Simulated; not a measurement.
# The cost of calculations on C2H4O3Zr

C2H4O3Zr has 10 atoms, and is taken here with a charge of +1 and with spin multiplicity 2. A run at the PBE0/def2-SVPD level (175 basis functions) needed 4.2 min, on 2 threads of an Arm Neoverse V2. Every run below took under five minutes.

Neighbour distances include: Zr–O 1.91 Å, Zr–C 2.22 Å, C–C 1.23 Å, O–H 0.96 Å. Single point, run with an electronic-structure code. Settings: def2-SVPD (175 functions); unrestricted; core potential. PBE0 took 4.2 min on 2 threads of an Arm Neoverse V2. Result: energy −350.56513 hartree.

Another geometry was used too. Neighbour distances include: Zr–O 1.92 Å, Zr–C 2.21 Å, C–C 1.22 Å, O–H 0.95 Å. Single point, run with an electronic-structure code. Settings: def2-SVP (121 functions); unrestricted; core potential. r²SCANh-D3(BJ) took 79 s on 4 threads of an Arm Neoverse V2. Result: energy −350.72784 hartree.

The PBE0/def2-SVPD run was launched with `dft run input.yaml --threads 2 --pin off --max-ram 5220MiB --events-out events.jsonl --progress --plain --runs-dir runs`.

Times are wall-clock times, each measured once on a host shared with other jobs, which makes it rough. The times of the program are those of a development build of December 2026. Unless noted, its times include a search for a lower state from other starts. The results hold for the settings shown, and need not be converged.
